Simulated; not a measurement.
# What HF and r²SCAN cost for C2H4Li

C2H4Li has 7 atoms, and is taken here with a charge of −1 and with spin multiplicity 1. A run at the r²SCAN-D4/def2-SVPD level (84 basis functions) needed 1.1 s, on 2 threads of an Arm Neoverse V1. Every run below took under ten seconds.

Neighbour distances: C–C 1.33 Å, Li–C 1.99 to 2.43 Å, C–H 1.10 to 1.11 Å, Li–H 1.49 Å. Single points, run with an electronic-structure code. Hardware for each run: 2 threads of an Arm Neoverse V1.

| Method | Basis | Energy (hartree) | Wall time | Notes |
| --- | --- | --- | --- | --- |
| r²SCAN-D4 | def2-SVPD (84 functions) | −85.95583 | 1.1 s | no search from other starts |
| HF | STO-3G (19 functions) | −84.29381 | 0.08 s |  |

No cost ratio is given, since the runs differ in settings.

The r²SCAN-D4/def2-SVPD run was launched with `dft run input.yaml --threads 2 --pin off --max-ram 4350MiB --events-out events.jsonl --progress --plain --runs-dir runs`.

Each time is the wall time of a single run on a shared host, where other jobs can slow it. The times of the program are those of a development build of December 2026. Unless noted, its times include a search for a lower state from other starts. Results belong to these settings; their convergence is not shown here.
